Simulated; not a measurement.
# Timings for C2H6BNO: PBE, CCSD(T) and more

C2H6BNO (SMILES CC1OB1N) has 11 atoms, and is taken here as neutral and with spin multiplicity 1. A run at the CCSD(T)/def2-TZVPP level (239 basis functions) needed 27 s, on 4 threads of an Intel Xeon 6975P-C (Granite Rapids). Every run below took under a minute.

Neighbour distances include: C–O 1.50 Å, B–O 1.35 Å, C–C 1.50 Å, B–N 1.38 Å. Single points, run with an electronic-structure code. Hardware for each run: 4 threads of an Intel Xeon 6975P-C (Granite Rapids).

| Method | Basis | Energy (hartree) | Correlation energy (hartree) | HOMO–LUMO gap (eV) | Dipole (D) | Wall time | Notes |
| --- | --- | --- | --- | --- | --- | --- | --- |
| PBE-D4 | def2-TZVPP (239 functions) | −234.50300 | – | 6.04 | 2.39 | 1.1 s | also forces |
| r²SCAN-D4 | def2-TZVPP (239 functions) | −234.65892 | – | 7.01 | 2.46 | 1.6 s | also forces |
| PBE0-D4 | def2-TZVPP (239 functions) | −234.52020 | – | 8.18 | – | 1.1 s |  |
| ωB97M-V | def2-TZVPP (239 functions) | −234.69576 | – | 11.76 | 2.51 | 3.8 s | also forces |
| ωB97X-V | def2-TZVPP (239 functions) | −234.71852 | – | 12.39 | – | 2.8 s |  |
| B2PLYP | def2-TZVPP (239 functions) | −234.59974 | – | – | – | 2.1 s | 5 frozen orbitals |
| MP2 | def2-QZVPP (465 functions) | −234.31650 | −0.94235 | – | – | 9.5 s | 5 frozen orbitals |
| CCSD(T) | def2-TZVPP (239 functions) | −234.31083 | −0.94771 | – | – | 27 s | 5 frozen orbitals |

On like hardware and at like settings, r²SCAN-D4/def2-TZVPP took about 1.5 times as long as PBE-D4/def2-TZVPP, and ωB97M-V/def2-TZVPP about 3.4 times. No ratio to PBE-D4/def2-TZVPP is drawn for the other higher levels, since the runs differ in settings.

The CCSD(T)/def2-TZVPP run was launched with `dft run in.yaml --threads 4 --pin off --events-out ev --progress --plain --max-ram 10444MiB`.

Each time is the wall time of a single run on a host shared with other jobs, which makes it rough. The times of the program are those of a development build of December 2026. Unless noted, its times include a search for a lower state from other starts. Results belong to these settings; their convergence is not shown here.
